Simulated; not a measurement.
Timings for LiYbO2: PBE and r²SCAN

The system is a crystal of composition LiYbO2. A run at the r²SCAN level (8 atoms, 12×12×12 k mesh) finished in 37 min, on 2 threads of an Arm Neoverse N1.

Starting cell: 8 atoms, space group I4_1/amd, edges of 5.909 Å, angles of 136.5°, 136.5° and 63.3°, 12.08 Å³ per atom. Relaxation at fixed volume, computed with an electronic-structure code. Further output: populations. Settings: plane waves to 420 eV with PAW; a 6×6×6 k mesh; spin-polarised; started from an earlier run. PBE+U (U = 6 eV on Yb) took 2.4 min on 4 threads of an Intel Xeon Platinum 8259CL (Cascade Lake). Result: gap 2.24 eV, net moment 2.00 μB.

Another cell: 8 atoms, space group I4_1/amd, edges of 5.522 Å, angles of 131.3°, 131.3° and 71.3°, 11.62 Å³ per atom. Single point with forces, stress, populations and analysis of states, run with an electronic-structure code. Settings: plane waves to 500 eV with PAW; a 12×12×12 k mesh; spin-polarised. r²SCAN took 37 min on 2 threads of an Arm Neoverse N1. Result: no gap, pressure −6.7 GPa, largest force 1.416 eV/Å, net moment 2.00 μB.

The forces show that the atoms are well away from equilibrium.

The r²SCAN run was launched with:
    dft run input.yaml --threads 2 --pin off --max-ram 5120MiB --backend cpu --events-out ev --progress --plain --runs-dir out

Each time is the wall time of a single run on a host shared with other jobs, which makes it rough. The times of the program are those of a development build of December 2026. With spin, its times can include a search for a lower state. Gaps are read on the k mesh, which can miss the band edges. Some runs may not have reached the lowest state. Results belong to these settings; their convergence is not shown here.
